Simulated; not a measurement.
# LiWSe2: results and run times by method

The system is a crystal of composition LiWSe2. A relaxation of cell and atoms at the r²SCAN level (8 atoms, 12×12×2 k mesh) finished in 38 s, on 2 threads of an Intel Xeon Platinum 8581C (Emerald Rapids). Every run below took under a minute.

Starting cell: 8 atoms, space group P6_3/mmc, edges of 3.327, 3.327 and 14.797 Å, angles of 90°, 90° and 120°, 17.73 Å³ per atom. Relaxation of cell and atoms, computed with an electronic-structure code. Settings: plane waves to 500 eV with PAW; a 12×12×2 k mesh; no spin polarisation. r²SCAN took 38 s on 2 threads of an Intel Xeon Platinum 8581C (Emerald Rapids). Result: relaxed volume 17.71 Å³/atom, no gap.

Starting cell: 8 atoms, space group P6_3/mmc, edges of 3.268, 3.268 and 14.606 Å, angles of 90°, 90° and 120°, 16.89 Å³ per atom. Relaxation of cell and atoms, run with an electronic-structure code. Further output: fields on a grid. Settings: plane waves to 420 eV with PAW; a 12×12×2 k mesh; no spin polarisation. PBE-D3(BJ) took 40 s on 2 threads of an Arm Neoverse V1. Result: relaxed volume 16.89 Å³/atom, no gap.

The r²SCAN run was launched with `dft run input.yaml --threads 2 --pin off --max-ram 5120MiB --backend cpu --events-out ev --progress --plain --runs-dir out`.

Times are wall-clock times, each measured once on a shared host, where other jobs can slow it. The program was a development build of December 2026, and later builds may differ in speed. The results hold for the settings shown, and need not be converged.
